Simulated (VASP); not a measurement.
# How long does r²SCAN take for Sc3Cu3?

The system is a slab of composition Sc3Cu3. A run at the r²SCAN-D3(BJ) level (6 atoms, 5×5×1 k mesh) needed 12 min in VASP, with 1 MPI rank on an Intel Xeon.

Cell: 6 atoms, edges of 3.209, 4.539 and 18.539 Å, angles of 90°. Single point with forces and stress, computed with VASP 6.6.1. Settings: plane waves to 520 eV with PAW (Cu, Sc_sv); a 9×7×1 k mesh; no spin polarisation. PBEsol took 5.8 min with 1 MPI rank on an AMD EPYC (Zen 5). Result: no gap, largest force 0.275 eV/Å.

Another structure of this composition: 6 atoms, edges of 3.256, 3.256 and 20.140 Å, angles of 90°. Single point with forces and stress, run with VASP 6.6.1. Settings: plane waves to 580 eV with PAW (Cu, Sc_sv); a 5×5×1 k mesh; no spin polarisation. r²SCAN-D3(BJ) took 12 min with 1 MPI rank on an Intel Xeon. Result: no gap, largest force 0.510 eV/Å.

The forces show that the atoms are well away from equilibrium. The time of r²SCAN-D3(BJ) includes a first step with PBE, which took 3.3 min.

Each step of the r²SCAN-D3(BJ) run was launched with `mpirun -np 1 vasp_std > vasp.out`.

Each time is the wall time of a single run on a host shared with other jobs, which makes it rough. The results hold for the settings shown, and need not be converged.
